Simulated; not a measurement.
# Timings for SnSi2H2: r²SCAN, CCSD(T) and more

SnSi2H2 (SMILES [SiH]1[SiH]=[Sn+]1) has 5 atoms, and is taken here with a charge of +1 and with spin multiplicity 2. A run at the CCSD(T)/def2-SVP level (72 basis functions) took 24 s, on 1 thread of an Intel Xeon at 2.5 GHz (Skylake/Cascade Lake).

Neighbour distances: Sn–Si 2.53 Å, Si–Si 2.25 Å, Si–H 1.49 Å. Single points, computed with an electronic-structure code. Settings: unrestricted; core potential. Each run used 1 thread of an Intel Xeon at 2.5 GHz (Skylake/Cascade Lake).
- PBE0 (def2-TZVPD, 160 functions; also forces): 26 s; energy −793.94726 hartree
- MP2 (def2-TZVPP, 162 functions; 14 frozen orbitals): 65 s; energy −792.59698 hartree, correlation energy −0.51002 hartree
- CCSD(T) (def2-SVP, 72 functions; 14 frozen orbitals): 24 s; energy −792.18566 hartree, correlation energy −0.30954 hartree

No ratio to PBE0/def2-TZVPD is drawn for MP2/def2-TZVPP or CCSD(T)/def2-SVP, since the runs differ in settings.

Another geometry was used too. Neighbour distances: Sn–Si 2.69 Å, Si–Si 2.34 Å, Si–H 1.49 Å. Single point, computed with an electronic-structure code. Settings: def2-SVP (72 functions); unrestricted; no search from other starts; core potential. r²SCAN-D4 took 7.5 s on 1 thread of an Intel Xeon at 2.5 GHz (Skylake/Cascade Lake). Result: energy −793.99535 hartree.

The CCSD(T)/def2-SVP run was launched with `dft run input.yaml --threads 1 --pin off --max-ram 2610MiB --events-out events.jsonl --progress --plain --runs-dir runs`.

Times are wall-clock times, each measured once on a shared host, where other jobs can slow it. The times of the program are those of a development build of December 2026. Unless noted, its times include a search for a lower state from other starts. Results belong to these settings; their convergence is not shown here.
